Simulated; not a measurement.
# CH4GaO2 at 9 levels of theory: results, times and hardware

CH4GaO2 has 8 atoms, and is taken here as neutral and with spin multiplicity 2. A run at the CCSD(T)/def2-QZVPP level (380 basis functions) needed 83 s, on one NVIDIA H100 GPU and 1 thread of an AMD EPYC 7R13 (Zen 3). Every run below took under five minutes.

Neighbour distances: Ga–O 1.80 Å, C–O 1.39 Å, O–H 0.96 Å, C–H 1.10 to 1.11 Å. Single points, computed with an electronic-structure code. Settings: unrestricted. Hardware for each run: one NVIDIA H100 GPU and 1 thread of an AMD EPYC 7R13 (Zen 3).

| Method | Basis | Energy (hartree) | Correlation energy (hartree) | Wall time | Notes |
| --- | --- | --- | --- | --- | --- |
| PBE | def2-TZVP (165 functions) | −2115.40401 | – | 4.6 s |  |
| r²SCAN | def2-TZVP (165 functions) | −2115.79976 | – | 4.9 s |  |
| B3LYP | def2-TZVP (165 functions) | −2115.96146 | – | 4.9 s |  |
| PBE0 | def2-TZVP (165 functions) | −2115.44191 | – | 6.5 s |  |
| ωB97M-V | def2-TZVP (165 functions) | −2115.73169 | – | 10 s |  |
| B2PLYP | def2-TZVP (165 functions) | −2115.35842 | – | 5.5 s | 17 frozen orbitals |
| CCSD(T) | def2-TZVPP (197 functions) | −2114.03629 | −0.76275 | 14 s | 17 frozen orbitals |
| CCSD(T) | def2-QZVPP (380 functions) | −2114.13675 | −0.81293 | 83 s | 17 frozen orbitals |

No ratio to PBE/def2-TZVP is drawn for the higher levels, because of different settings or searches for a lower state.

Another geometry was used too. Neighbour distances: Ga–O 1.80 Å, C–O 1.40 Å, O–H 0.96 Å, C–H 1.09 to 1.10 Å. Single points, run with an electronic-structure code. Settings: unrestricted.

| Method | Basis | Energy (hartree) | Correlation energy (hartree) | Dipole (D) | Wall time | Hardware | Notes |
| --- | --- | --- | --- | --- | --- | --- | --- |
| PBE-D4 | def2-TZVPP (197 functions) | −2115.40932 | – | 1.74 | 3.2 s | 2 threads, AMD EPYC 7R13 (Zen 3) | also forces |
| MP2 | def2-QZVPP (380 functions) | −2114.47995 | −1.15484 | – | 5.5 s | 1 × NVIDIA H100 + 2 threads, AMD EPYC 7R13 (Zen 3) | 12 frozen orbitals |

No cost ratio is given, since the runs differ in hardware and settings.

The CCSD(T)/def2-QZVPP run was launched with `dft run in.yaml --threads 1 --pin off --events-out ev --progress --plain --max-ram 16896MiB --backend cuda --devices 0, --max-vram 18GiB`.

Each time is the wall time of a single run on a host shared with other jobs, which makes it rough. Other jobs may have used the GPU too. The program was a development build of December 2026, and later builds may differ in speed. Unless noted, its times include a search for a lower state from other starts. The results hold for the settings shown, and need not be converged.
